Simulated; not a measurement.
# How long does CCSD(T) take for CH4N2S?

CH4N2S (SMILES CS.N#N) has 8 atoms, and is taken here as neutral and with spin multiplicity 1. A run at the CCSD(T)/def2-TZVPPD level (230 basis functions) finished in 50 s, on 4 threads of an Intel Xeon Platinum 8259CL (Cascade Lake). Every run below took under a minute.

Neighbour distances: C–S 1.81 Å, N–N 1.09 Å, S–H 1.34 Å, C–H 1.09 Å. No bond of normal length joins CH4S and N2, which come within 2.86 Å. Single points, computed with an electronic-structure code. Each run used 4 threads of an Intel Xeon Platinum 8259CL (Cascade Lake).

| Method | Basis | Energy (hartree) | Correlation energy (hartree) | Wall time | Notes |
| --- | --- | --- | --- | --- | --- |
| PBE-D4 | def2-TZVPPD (230 functions) | −547.95353 | – | 1.6 s |  |
| revPBE-D4 | def2-TZVPPD (230 functions) | −548.20636 | – | 1.5 s |  |
| B97M-V | def2-TZVPPD (230 functions) | −548.18318 | – | 4.7 s |  |
| r²SCAN-D4 | def2-TZVPPD (230 functions) | −548.18786 | – | 2.5 s |  |
| HF | STO-3G (28 functions) | −540.38902 | – | 0.15 s |  |
| B3LYP-D4 | def2-TZVPPD (230 functions) | −548.33331 | – | 2.1 s |  |
| HSE06-D4 | def2-TZVPPD (230 functions) | −547.97360 | – | 2.7 s |  |
| ωB97M-V | def2-TZVPPD (230 functions) | −548.22895 | – | 5.5 s |  |
| B2PLYP | def2-TZVPPD (230 functions) | −548.06545 | – | 3.9 s | 8 frozen orbitals |
| MP2 | def2-QZVPPD (400 functions) | −547.54886 | −0.78943 | 17 s | 8 frozen orbitals |
| CCSD(T) | def2-TZVPPD (230 functions) | −547.54850 | −0.80616 | 50 s | 8 frozen orbitals |

On like hardware and at like settings, ωB97M-V/def2-TZVPPD took about 3.6 times as long as PBE-D4/def2-TZVPPD, B2PLYP/def2-TZVPPD about 2.5 times and CCSD(T)/def2-TZVPPD about 32 times. No ratio to PBE-D4/def2-TZVPPD is drawn for MP2/def2-QZVPPD, since the runs differ in settings.

The CCSD(T)/def2-TZVPPD run was launched with `dft run in.yaml --threads 4 --pin off --events-out ev --progress --plain --max-ram 9574MiB`.

Times are wall-clock times, each measured once on a host shared with other jobs, which makes it rough. The times of the program are those of a development build of December 2026. Unless noted, its times include a search for a lower state from other starts. The results hold for the settings shown, and need not be converged.
